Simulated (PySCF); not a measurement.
# Timings for C3H11CeO: r²SCAN and TPSSh

C3H11CeO has 16 atoms, and is taken here with a charge of −1 and with spin multiplicity 1. A run at the TPSSh level (142 basis functions) finished in 33 s in PySCF, on 4 threads of an Intel Xeon at 2.5 GHz (Skylake/Cascade Lake), building on an earlier run. Every run below took under a minute.

Neighbour distances include: Ce–O 2.67 Å, Ce–C 2.80 to 2.81 Å, Ce–H 2.55 Å, O–H 1.00 Å. Single points with forces, computed with PySCF 2.14.0. Settings: Ce lcecp-0-SVP with ECP48, C def2-SVP, H def2-SVP, O def2-SVP (142 functions); density fitting; 2 f electrons in the core, outside the multiplicity; started from an earlier run. Hardware for each run: 4 threads of an Intel Xeon at 2.5 GHz (Skylake/Cascade Lake).

| Method | Energy (hartree) | HOMO–LUMO gap (eV) | Wall time |
| --- | --- | --- | --- |
| r²SCAN | −222.54370 | 2.59 | 31 s |
| TPSSh | −222.67539 | 2.78 | 33 s |

No ratio is drawn from the two times, because of a start from an earlier run. The highest filled level lies above zero in at least one run, where the extra charge is then held only by the finite basis.

The TPSSh run was launched with `OMP_NUM_THREADS=4 python run.py`.

Each time is the wall time of a single run on a host shared with other jobs, which makes it rough. The results hold for the settings shown, and need not be converged.
